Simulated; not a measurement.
# How long does r²SCAN take for CH3NO4Zr?

CH3NO4Zr has 10 atoms, and is taken here as neutral and with spin multiplicity 3, which need not be its ground state. A run at the r²SCAN-D4/def2-SVP level (130 basis functions) took 3.6 s, on 2 threads of an Intel Xeon 6975P-C (Granite Rapids). Every run below took under ten seconds.

Neighbour distances include: Zr–O 1.94 to 1.96 Å, Zr–N 2.11 Å, C–O 1.16 Å, C–N 1.19 Å. Single points, computed with an electronic-structure code. Settings: unrestricted. Each run used 2 threads of an Intel Xeon 6975P-C (Granite Rapids).

| Method | Basis | Energy (hartree) | Wall time | Notes |
| --- | --- | --- | --- | --- |
| r²SCAN-D4 | def2-SVP (130 functions) | −442.21177 | 3.6 s | no search from other starts; core potential |
| HF | STO-3G (60 functions) | −3891.56284 | 8.7 s |  |

No cost ratio is given, since the runs differ in settings.

The r²SCAN-D4/def2-SVP run was launched with `dft run input.yaml --threads 2 --pin off --max-ram 6090MiB --events-out events.jsonl --progress --plain --runs-dir runs`.

Each time is the wall time of a single run on a host shared with other jobs, which makes it rough. The times of the program are those of a development build of December 2026. Unless noted, its times include a search for a lower state from other starts. Results belong to these settings; their convergence is not shown here.
